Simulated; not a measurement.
# CH2BCl: results and run times by method

CH2BCl has 5 atoms, and is taken here as neutral and with spin multiplicity 1. A geometry optimisation at the PBE0-D4/def2-TZVP level (111 basis functions) needed 2.2 min, on 2 threads of an Arm Neoverse N1. Every run below took under five minutes.

Neighbour distances at the start: B–Cl 1.69 Å, B–C 1.42 Å, Cl–H 1.63 Å. Geometry optimisation, run with an electronic-structure code. Settings: def2-TZVP (111 functions). PBE0-D4 took 2.2 min on 2 threads of an Arm Neoverse N1. Result: energy −523.91632 hartree, dipole 5.91 D.

Neighbour distances at the start: B–Cl 1.38 Å, B–C 1.68 Å, Cl–H 1.33 Å. Geometry optimisation, run with an electronic-structure code. Settings: def2-SVP (56 functions). PBE-D4 took 12 s on 2 threads of an Arm Neoverse N1. Result: energy −523.47882 hartree, dipole 5.08 D.

The PBE0-D4/def2-TZVP run was launched with `dft run in.yaml --threads 2 --pin off --events-out ev --progress --plain --max-ram 4352MiB`.

Each time is the wall time of a single run on a host shared with other jobs, which makes it rough. The program was a development build of December 2026, and later builds may differ in speed. Unless noted, its times include a search for a lower state from other starts. The results hold for the settings shown, and need not be converged.
